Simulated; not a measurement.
# Si2PH2F: results and run times by method

Si2PH2F has 6 atoms, and is taken here with a charge of +1 and with spin multiplicity 2. A run at the r²SCAN-D4/def2-SVP level (78 basis functions) finished in 5.7 s, on 1 thread of an Intel Xeon at 2.7 GHz. Every run below took under ten seconds.

Neighbour distances: Si–P 2.18 Å, Si–F 1.63 Å, P–H 1.42 Å, Si–H 1.53 Å. No bond of normal length joins SiHF and SiPH, which come within 2.24 Å. Single points, run with an electronic-structure code. Settings: unrestricted. Each one ran with 1 thread of an Intel Xeon at 2.7 GHz.

| Method | Basis | Energy (hartree) | Wall time | Notes |
| --- | --- | --- | --- | --- |
| r²SCAN-D4 | def2-SVP (78 functions) | −1020.51843 | 5.7 s | no search from other starts |
| HF | STO-3G (34 functions) | −1007.02213 | 2.4 s |  |

No ratio is drawn from the two times, since the runs differ in settings.

The r²SCAN-D4/def2-SVP run was launched with `dft run input.yaml --threads 1 --pin off --max-ram 2610MiB --events-out events.jsonl --progress --plain --runs-dir runs`.

Each time is the wall time of a single run on a shared host, where other jobs can slow it. The program was a development build of December 2026, and later builds may differ in speed. Unless noted, its times include a search for a lower state from other starts. The results hold for the settings shown, and need not be converged.
